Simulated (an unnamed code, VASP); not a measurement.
# The cost of calculations on NaPd2

The system is a crystal of composition NaPd2. A run at the r²SCAN level (6 atoms, 8×8×8 k mesh) needed 4.9 min in VASP, with 1 MPI rank on an AMD EPYC 9R14 (Zen 4).

Starting cell: 6 atoms, space group Fd-3m, edges of 5.197 Å, angles of 60°, 16.55 Å³ per atom. Relaxation of cell and atoms, run with the unnamed code. Settings: plane waves to 420 eV with PAW; a 4×4×4 k mesh; no spin polarisation; PBE. Result: relaxed volume 18.58 Å³/atom, no gap.

Another cell: 6 atoms, space group Fd-3m, edges of 5.166 Å, angles of 60°, 16.25 Å³ per atom. Single point with populations, computed with VASP 6.6.1. Settings: plane waves to 520 eV with PAW (Na_pv, Pd); an 8×8×8 k mesh; no spin polarisation. r²SCAN took 4.9 min with 1 MPI rank on an AMD EPYC 9R14 (Zen 4). Result: no gap, pressure 10.2 GPa.

The time of r²SCAN includes a first step with PBE, which took 49 s.

Each step of the r²SCAN run was launched with `mpirun -np 1 vasp_std > vasp.out`.

Times are wall-clock times, each measured once on a shared host, where other jobs can slow it. The unnamed code was a development build of December 2026. Results belong to these settings; their convergence is not shown here.
